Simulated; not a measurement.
# VSe2: results and run times by method

VSe2 has 3 atoms, and is taken here with a charge of +1 and with spin multiplicity 1. A run at the B2PLYP/def2-TZVP level (141 basis functions) took 11 s, on 2 threads of an AMD EPYC 7R43 (Zen 3), building on an earlier run. Every run below took under a minute.

Neighbour distances: V–Se 2.18 Å. Single points, computed with an electronic-structure code. Settings: def2-TZVP (141 functions); no search from other starts; started from an earlier run. Each run used 2 threads of an AMD EPYC 7R43 (Zen 3).

| Method | Energy (hartree) | HOMO–LUMO gap (eV) | Wall time | Notes |
| --- | --- | --- | --- | --- |
| PBE-D4 | −5745.93481 | 0.45 | 3.3 s |  |
| revPBE-D4 | −5746.38720 | 0.52 | 3.0 s |  |
| r²SCAN-D4 | −5746.79732 | 0.76 | 8.0 s |  |
| PBE0-D4 | −5746.03649 | 2.57 | 6.0 s |  |
| r²SCAN0-D4 | −5746.69621 | 2.70 | 11 s |  |
| r²SCANh-D4 | −5746.75574 | 1.59 | 8.5 s |  |
| B2PLYP | −5745.96133 | – | 11 s | 23 frozen orbitals |

No ratio to PBE-D4 is drawn for the higher levels, because of a start from an earlier run.

The B2PLYP run was launched with `dft run in.yaml --threads 2 --pin off --events-out ev --progress --plain --max-ram 4352MiB`.

Each time is the wall time of a single run on a shared host, where other jobs can slow it. The times of the program are those of a development build of December 2026. Results belong to these settings; their convergence is not shown here.
